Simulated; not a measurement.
# Hg2Br4: results and run times by method

Hg2Br4 has 6 atoms, and is taken here with a charge of −1 and with spin multiplicity 2. A run at the RPA@PBE/def2-SVPD level (234 basis functions) needed 28 s, on 4 threads of an Arm Neoverse V2, building on an earlier run. Every run below took under a minute.

Neighbour distances: Hg–Br 2.54 to 2.72 Å. No bond of normal length joins HgBr3 and HgBr, which come within 3.20 Å. Single points, computed with an electronic-structure code. Settings: unrestricted; no search from other starts; core potential; started from an earlier run. Hardware for each run: 4 threads of an Arm Neoverse V2.
- PBE-D4 (def2-SVP, 192 functions; also forces): 7.0 s; energy −10601.12881 hartree
- r²SCAN-D4 (def2-SVP, 192 functions): 14 s; energy −10602.70972 hartree
- PBE0-D4 (def2-SVP, 192 functions): 14 s; energy −10601.40775 hartree
- MP2 (def2-SVPD, 234 functions; 36 frozen orbitals): 25 s; energy −10595.41964 hartree, correlation energy −1.70380 hartree
- RPA@PBE (def2-SVPD, 234 functions; 36 frozen orbitals): 28 s; energy −10595.93795 hartree, correlation energy −2.33082 hartree

No ratio to PBE-D4/def2-SVP is drawn for the higher levels, since the runs differ in settings.

The RPA@PBE/def2-SVPD run was launched with `dft run in.yaml --threads 4 --pin off --events-out ev --progress --plain --max-ram 4787MiB`.

Times are wall-clock times, each measured once on a host shared with other jobs, which makes it rough. The program was a development build of December 2026, and later builds may differ in speed. The results hold for the settings shown, and need not be converged.
